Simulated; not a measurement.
# Timings for CH2PSi: r²SCAN, CCSD(T) and more

CH2PSi (SMILES C1[Si]=P1) has 5 atoms, and is taken here as neutral and with spin multiplicity 2. A run at the CCSD(T)/def2-TZVP level (117 basis functions) took 22 s, on 1 thread of an Intel Xeon 6975P-C (Granite Rapids). Every run below took under a minute.

Neighbour distances: Si–P 2.27 Å, C–P 1.86 Å, Si–C 1.91 Å, C–H 1.10 Å. Single points, run with an electronic-structure code. Settings: unrestricted. Each run used 1 thread of an Intel Xeon 6975P-C (Granite Rapids).
- PBE0 (def2-TZVPD, 141 functions; also forces): 5.4 s; energy −669.80065 hartree, dipole 1.09 D
- CCSD(T) (def2-TZVP, 117 functions; 11 frozen orbitals): 22 s; energy −669.09240 hartree, correlation energy −0.43895 hartree

No cost ratio is given, since the runs differ in settings.

Another geometry was used too. Neighbour distances: Si–P 2.24 Å, C–P 1.86 Å, Si–C 1.93 Å, C–H 1.09 Å. Single point, run with an electronic-structure code. Settings: def2-SVP (60 functions); unrestricted; no search from other starts. r²SCAN-D4 took 1.4 s on 1 thread of an Intel Xeon 6975P-C (Granite Rapids). Result: energy −669.76055 hartree.

The CCSD(T)/def2-TZVP run was launched with `dft run input.yaml --threads 1 --pin off --max-ram 2610MiB --events-out events.jsonl --progress --plain --runs-dir runs`.

Times are wall-clock times, each measured once on a shared host, where other jobs can slow it. The times of the program are those of a development build of December 2026. Unless noted, its times include a search for a lower state from other starts. The results hold for the settings shown, and need not be converged.
